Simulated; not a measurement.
Timings for Cr2N2: PBE, RPA@PBE and more

Cr2N2 has 4 atoms, and is taken here as neutral and with spin multiplicity 1. A run at the RPA@PBE/def2-TZVP level (152 basis functions) finished in 7.0 s, on 4 threads of an Arm Neoverse V2, building on an earlier run.

Neighbour distances: Cr–Cr 1.72 Å, Cr–N 1.95 Å, N–N 1.26 Å. Single points, computed with an electronic-structure code. Settings: def2-TZVP (152 functions); no search from other starts; started from an earlier run. Hardware for each run: 4 threads of an Arm Neoverse V2.

Method     Energy (hartree)  Correlation energy (hartree)  HOMO–LUMO gap (eV)  Wall time  Notes
PBE-D4     −2197.85295       –                             0.64                1.7 s
r²SCAN-D4  −2198.25446       –                             0.87                4.0 s
B3LYP-D4   −2198.35213       –                             2.01                2.5 s
HSE06-D4   −2197.71004       –                             1.65                2.7 s
PBE0-D4    −2197.72808       –                             2.42                2.6 s
B2PLYP     −2198.00472       –                             –                   8.0 s      12 frozen orbitals
MP2        −2196.40407       −1.43178                      –                   14 s       12 frozen orbitals
RPA@PBE    −2197.06958       −2.33875                      –                   7.0 s      12 frozen orbitals

No ratio to PBE-D4 is drawn for the higher levels, because of a start from an earlier run.

The RPA@PBE run was launched with:
    dft run in.yaml --threads 4 --pin off --events-out ev --progress --plain --max-ram 3916MiB

Each time is the wall time of a single run on a host shared with other jobs, which makes it rough. The times of the program are those of a development build of December 2026. The results hold for the settings shown, and need not be converged.
